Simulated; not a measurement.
# Timings for CaPbI4: PBE, HSE06 and more

The system is a crystal of composition CaPbI4. A run at the HSE06 level (6 atoms, 2×4×2 k mesh) finished in 1.9 min, on 4 threads of an Arm Neoverse V2.

Cell: 6 atoms, space group P2/m, edges of 6.977, 4.509 and 7.892 Å, angles of 90°, 90.4° and 90°, 41.38 Å³ per atom. Single points with forces, stress and bands on a path, computed with an electronic-structure code. Settings: no spin polarisation. Each run used 4 threads of an Arm Neoverse V2.

| Method | Basis | k mesh | Gap (eV) | Pressure (GPa) | Largest force (eV/Å) | Wall time |
| --- | --- | --- | --- | --- | --- | --- |
| PBE | PAW, 420 eV | 4×6×4 | 2.88 | 1.1 | 0.043 | 14 s |
| r²SCAN | PAW, 500 eV | 4×6×4 | 3.27 | 0.7 | 0.014 | 20 s |
| HSE06 | PAW, 420 eV | 2×4×2 | 3.61 | 0.8 | 0.065 | 1.9 min |
| PBE0 | PAW, 420 eV | 2×4×2 | 4.28 | 0.7 | 0.063 | 2.0 min |

No ratio to PBE is drawn for r²SCAN, HSE06 or PBE0, since the runs differ in settings.

Starting cell: 6 atoms, space group P2/m, edges of 6.923, 4.490 and 7.861 Å, angles of 90°, 90.4° and 90°, 40.73 Å³ per atom. Relaxations of cell and atoms, run with an electronic-structure code. Settings: a 4×6×4 k mesh; no spin polarisation. Each run used 4 threads of an Arm Neoverse V2.

| Method | Basis | Relaxed volume (Å³/atom) | Gap (eV) | Wall time |
| --- | --- | --- | --- | --- |
| PBE-D4 | PAW, 420 eV | 40.57 | 2.86 | 23 s |
| r²SCAN+rVV10 | PAW, 500 eV | 41.38 | 3.24 | 99 s |

No cost ratio is given, since the runs differ in settings.

The HSE06 run was launched with `dft run input.yaml --threads 4 --pin off --max-ram 5529MiB --backend cpu --events-out ev --progress --plain --runs-dir out`.

Times are wall-clock times, each measured once on a host shared with other jobs, which makes it rough. The program was a development build of December 2026, and later builds may differ in speed. Gaps are read on the k mesh, which can miss the band edges. Results belong to these settings; their convergence is not shown here.
